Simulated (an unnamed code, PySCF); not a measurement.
# The cost of calculations on CHS2

CHS2 (SMILES S=C=[SH+]) has 4 atoms, and is taken here with a charge of +1 and with spin multiplicity 1. A run at the CCSD(T)/def2-QZVPP level (216 basis functions) took 33 s in the unnamed code, on 4 threads of an Intel Xeon at 2.5 GHz (Skylake/Cascade Lake).

Neighbour distances: C–S 1.50 to 1.63 Å, S–H 1.36 Å. Single points, run with the unnamed code. Hardware for each run: 4 threads of an Intel Xeon at 2.5 GHz (Skylake/Cascade Lake).

| Method | Basis | Energy (hartree) | Correlation energy (hartree) | Wall time | Notes |
| --- | --- | --- | --- | --- | --- |
| LDA | def2-TZVPP | −831.70783 | – | 0.91 s |  |
| PBE-D4 | def2-TZVPP | −834.41955 | – | 1.2 s |  |
| r²SCAN-D4 | def2-TZVPP | −834.72295 | – | 2.2 s |  |
| B3LYP-D4 | def2-TZVPP | −834.83608 | – | 1.7 s |  |
| PBE0-D4 | def2-SVP (55 functions) | −834.14789 | – | 0.85 s |  |
| ωB97M-V | def2-TZVPP | −834.74080 | – | 3.9 s |  |
| B2PLYP | def2-TZVPP | −834.51666 | – | 2.9 s | 11 frozen orbitals |
| CCSD(T) | def2-TZVPP | −833.76894 | −0.53954 | 5.2 s | 11 frozen orbitals |
| CCSD(T) | def2-QZVPP (216 functions) | −833.82590 | −0.57280 | 33 s | 11 frozen orbitals |

On like hardware and at like settings, ωB97M-V/def2-TZVPP took about 3.3 times as long as PBE-D4/def2-TZVPP, B2PLYP/def2-TZVPP about 2.5 times and CCSD(T)/def2-TZVPP about 4.4 times. No ratio to PBE-D4/def2-TZVPP is drawn for PBE0-D4/def2-SVP or CCSD(T)/def2-QZVPP, since the runs differ in settings.

Neighbour distances at the start: C–S 1.53 to 1.65 Å, S–H 1.38 Å. Geometry optimisations, computed with the unnamed code.

| Method | Basis | Energy (hartree) | Correlation energy (hartree) | Wall time | Hardware |
| --- | --- | --- | --- | --- | --- |
| PBE0-D4 | def2-TZVPP | −834.47228 | – | 13 s | 4 threads, Intel Xeon at 2.5 GHz (Skylake/Cascade Lake) |
| MP2 | def2-TZVP | −833.70602 | −0.47838 | 21 s | 1 thread, Arm Neoverse V2 |

No ratio is drawn from the two times, since the runs differ in hardware and settings.

Another geometry was used too. Neighbour distances: C–S 1.51 to 1.64 Å, S–H 1.37 Å. Single points, run with PySCF 2.14.0 (with in-house routines). Settings: def2-TZVP (111 functions); density fitting. Each run used 1 thread of an AMD EPYC 7B13 (Zen 3).

| Method | Energy (hartree) | HOMO–LUMO gap (eV) |
| --- | --- | --- |
| PBE-D3(BJ) | −834.41966 | 3.16 |
| r²SCAN-D3(BJ) | −834.72251 | 3.50 |
| HF | −833.22786 | 11.25 |
| B3LYP-D3(BJ) | −834.83685 | 4.70 |

No ratio to PBE-D3(BJ) is drawn for r²SCAN-D3(BJ) or B3LYP-D3(BJ), because of different settings or a very short run.

The CCSD(T)/def2-QZVPP run was launched with `dft run input.yaml --threads 4 --pin off --max-ram 10240MiB --backend cpu --events-out ev --progress --plain --runs-dir out`.

Each time is the wall time of a single run on a shared host, where other jobs can slow it. The unnamed code was a development build of December 2026, and later builds may differ in speed. Unless noted, its times include a search for a lower state from other starts. Results belong to these settings; their convergence is not shown here.
